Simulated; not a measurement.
# CH5B2ClO at 8 levels of theory: results, times and hardware

CH5B2ClO (SMILES BC(Cl)BO) has 10 atoms, and is taken here as neutral and with spin multiplicity 1. A run at the CCSD(T)/def2-TZVPP level (236 basis functions) finished in 56 s, on 4 threads of an Intel Xeon Platinum 8488C (Sapphire Rapids).

Neighbour distances include: C–Cl 1.80 Å, B–O 1.34 Å, B–C 1.54 to 1.59 Å, O–H 0.97 Å. Single points, run with an electronic-structure code. Hardware for each run: 4 threads of an Intel Xeon Platinum 8488C (Sapphire Rapids).

| Method | Basis | Energy (hartree) | Correlation energy (hartree) | HOMO–LUMO gap (eV) | Dipole (D) | Wall time | Notes |
| --- | --- | --- | --- | --- | --- | --- | --- |
| PBE-D4 | def2-TZVPP (236 functions) | −625.94258 | – | 4.22 | 0.78 | 1.8 s | also forces |
| r²SCAN-D4 | def2-TZVPP (236 functions) | −626.22216 | – | 4.86 | 0.87 | 2.8 s | also forces |
| B3LYP-D4 | def2-TZVPP (236 functions) | −626.39074 | – | 6.10 | 0.92 | 3.4 s | also forces |
| PBE0-D4 | def2-TZVPP (236 functions) | −626.00005 | – | 6.57 | – | 1.8 s |  |
| ωB97X-V | def2-TZVPP (236 functions) | −626.23455 | – | 11.20 | – | 4.0 s |  |
| B2PLYP | def2-TZVPP (236 functions) | −626.08046 | – | – | – | 3.5 s | 9 frozen orbitals |
| MP2 | def2-QZVPP (448 functions) | −625.50791 | −0.86101 | – | – | 15 s | 9 frozen orbitals |
| CCSD(T) | def2-TZVPP (236 functions) | −625.50549 | −0.87922 | – | – | 56 s | 9 frozen orbitals |

At the same numerical settings on the same kind of machine, r²SCAN-D4/def2-TZVPP took about 1.6 times as long as PBE-D4/def2-TZVPP, and B3LYP-D4/def2-TZVPP about 1.9 times. No ratio to PBE-D4/def2-TZVPP is drawn for the other higher levels, since the runs differ in settings.

The CCSD(T)/def2-TZVPP run was launched with `dft run in.yaml --threads 4 --pin off --events-out ev --progress --plain --max-ram 10444MiB`.

Times are wall-clock times, each measured once on a shared host, where other jobs can slow it. The program was a development build of December 2026, and later builds may differ in speed. Unless noted, its times include a search for a lower state from other starts. The results hold for the settings shown, and need not be converged.
